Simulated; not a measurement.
# The cost of calculations on C3H8Cl3GeN

C3H8Cl3GeN (SMILES CC(C)[NH][Ge]([Cl])([Cl])[Cl]) has 16 atoms, and is taken here as neutral and with spin multiplicity 1. A run at the CCSD(T)/def2-TZVPP level (410 basis functions) finished in 47 s, on one NVIDIA H100 GPU and 5 threads of an AMD EPYC 7R13 (Zen 3). Every run below took under a minute.

Neighbour distances include: Ge–Cl 2.13 to 2.15 Å, Ge–N 1.79 Å, C–N 1.46 Å, C–C 1.52 Å. Single points, run with an electronic-structure code. Hardware for each run: one NVIDIA H100 GPU and 5 threads of an AMD EPYC 7R13 (Zen 3).

| Method | Basis | Energy (hartree) | Correlation energy (hartree) | HOMO–LUMO gap (eV) | Dipole (D) | Wall time | Notes |
| --- | --- | --- | --- | --- | --- | --- | --- |
| BLYP-D4 | def2-TZVPP (410 functions) | −3631.74577 | – | 3.94 | – | 6.5 s |  |
| revPBE-D4 | def2-TZVPP (410 functions) | −3631.33215 | – | 4.06 | – | 5.5 s |  |
| B97M-V | def2-TZVPP (410 functions) | −3631.01382 | – | 4.79 | – | 16 s |  |
| r²SCAN-D4 | def2-TZVPP (410 functions) | −3631.56434 | – | 4.56 | 2.92 | 12 s | also forces |
| HSE06-D4 | def2-TZVPP (410 functions) | −3630.82015 | – | 5.64 | – | 16 s |  |
| PBE0-D4 | def2-TZVPP (410 functions) | −3630.85353 | – | 6.41 | – | 7.5 s |  |
| r²SCAN0-D4 | def2-TZVPP (410 functions) | −3631.52167 | – | 6.77 | – | 12 s |  |
| PBE-QIDH | def2-TZVPP (410 functions) | −3630.24512 | – | – | – | 12 s | 28 frozen orbitals |
| MP2 | def2-QZVPP (767 functions) | −3628.85134 | −1.91715 | – | – | 17 s | 28 frozen orbitals |
| RPA@PBE | def2-TZVPP (410 functions) | −3629.23887 | −2.49780 | – | – | 14 s | 28 frozen orbitals |
| CCSD(T) | def2-TZVPP (410 functions) | −3628.53767 | −1.69123 | – | – | 47 s | 28 frozen orbitals |

No ratio to BLYP-D4/def2-TZVPP is drawn for the higher levels, because of different settings or a GPU on a shared host. A busy host probably lengthened several of these runs.

The CCSD(T)/def2-TZVPP run was launched with `dft run in.yaml --threads 5 --pin off --events-out ev --progress --plain --max-ram 66560MiB --backend cuda --devices 0, --max-vram 37GiB`.

Times are wall-clock times, each measured once on a shared host, where other jobs can slow it. Other jobs may have used the GPU too. The program was a development build of December 2026, and later builds may differ in speed. Unless noted, its times include a search for a lower state from other starts. The results hold for the settings shown, and need not be converged.
